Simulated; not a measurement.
# Ge2H: results and run times by method

Ge2H has 3 atoms, and is taken here with a charge of +1 and with spin multiplicity 5, which need not be its ground state. A run at the CCSDT(Q)/cc-pVDZ level (59 basis functions) finished in 14 s, on 1 thread of an Arm Neoverse V2. Every run below took under a minute.

Neighbour distances: Ge–Ge 2.46 Å, Ge–H 1.59 Å. Single points, computed with an electronic-structure code. Settings: cc-pVDZ (59 functions). Each one ran with 1 thread of an Arm Neoverse V2.

| Method | Energy (hartree) | Correlation energy (hartree) | Wall time | Notes |
| --- | --- | --- | --- | --- |
| PBE | −4153.48065 | – | 3.3 s | unrestricted |
| r²SCAN | −4154.08390 | – | 8.0 s | unrestricted |
| HF | −4150.88634 | – | 2.4 s | unrestricted |
| B3LYP | −4154.19665 | – | 2.9 s | unrestricted |
| PBE0 | −4153.58469 | – | 3.1 s | unrestricted |
| ωB97M-V | −4153.87296 | – | 13 s | unrestricted |
| B2PLYP | −4153.27336 | – | 3.2 s | 28 frozen orbitals; unrestricted |
| MP2 | −4150.98047 | −0.09413 | 4.4 s | 28 frozen orbitals; unrestricted; also forces |
| RPA@PBE | −4151.07372 | −0.22448 | 5.5 s | 28 frozen orbitals; unrestricted |
| FIC-NEVPT4(SD)(6,6) | −4151.01010 | – | 8.0 s | frozen core; restricted open-shell; density fitting |
| CCSD(T) | −4151.01547 | −0.12913 | 6.5 s | 28 frozen orbitals; unrestricted |
| CCSDT(Q) | −4151.01714 | −0.13080 | 14 s | 28 frozen orbitals; unrestricted |

No ratio to PBE is drawn for the higher levels, because of different settings or searches for a lower state. CCSDT(Q) lies 1.67 millihartree below CCSD(T).

The CCSDT(Q) run was launched with `dft run in.yaml --threads 1 --pin off --events-out ev --progress --plain --max-ram 2393MiB`.

Times are wall-clock times, each measured once on a shared host, where other jobs can slow it. The program was a development build of December 2026, and later builds may differ in speed. Unless noted, its times include a search for a lower state from other starts. The results hold for the settings shown, and need not be converged.
